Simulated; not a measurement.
How long does r²SCAN take for BSiHF2?

BSiHF2 has 5 atoms, and is taken here as neutral and with spin multiplicity 1. A run at the r²SCAN-D4/def2-SVP level (65 basis functions) finished in 1.1 s, on 1 thread of an Intel Xeon 6975P-C (Granite Rapids). Every run below took under ten seconds.

Neighbour distances: Si–F 1.64 Å, B–F 1.25 Å, Si–H 1.48 Å. No bond of normal length joins BF and SiHF, which come within 3.08 Å. Single points, computed with an electronic-structure code. Each one ran with 1 thread of an Intel Xeon 6975P-C (Granite Rapids).

Method     Basis                    Energy (hartree)  HOMO–LUMO gap (eV)  Wall time  Notes
r²SCAN-D4  def2-SVP (65 functions)  −514.17177        2.67                1.1 s      no search from other starts
HF         STO-3G (25 functions)    −506.52546        –                   0.10 s

No cost ratio is given, since the runs differ in settings.

The r²SCAN-D4/def2-SVP run was launched with:
    dft run input.yaml --threads 1 --pin off --max-ram 2610MiB --events-out events.jsonl --progress --plain --runs-dir runs

Times are wall-clock times, each measured once on a host shared with other jobs, which makes it rough. The program was a development build of December 2026, and later builds may differ in speed. Unless noted, its times include a search for a lower state from other starts. Results belong to these settings; their convergence is not shown here.
